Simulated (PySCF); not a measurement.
# The cost of calculations on C7H15F

C7H15F (SMILES CC(C)C(F)C(C)C) has 23 atoms, and is taken here as neutral and with spin multiplicity 1. An NMR calculation at the PBE0/pcSseg-1 level (211 basis functions) needed 71 s in PySCF, on 1 thread of an Arm Neoverse N1.

Neighbour distances: C–F 1.39 Å, C–C 1.52 to 1.53 Å, C–H 1.10 to 1.11 Å. NMR calculations, computed with PySCF 2.14.0 (with in-house routines). Settings: pcSseg-1 (211 functions); density fitting. Hardware for each run: 1 thread of an Arm Neoverse N1.
- KT2: 91 s; mean C shielding 148.1 ppm, mean H shielding 29.95 ppm, HOMO–LUMO gap 7.65 eV
- PBE0 (continuum solvent, tetrahydrofuran): 71 s; mean C shielding 150.4 ppm, mean H shielding 30.03 ppm, HOMO–LUMO gap 10.09 eV

No cost ratio is given, since the runs differ in settings.

Each time is the wall time of a single run on a host shared with other jobs, which makes it rough. Results belong to these settings; their convergence is not shown here.
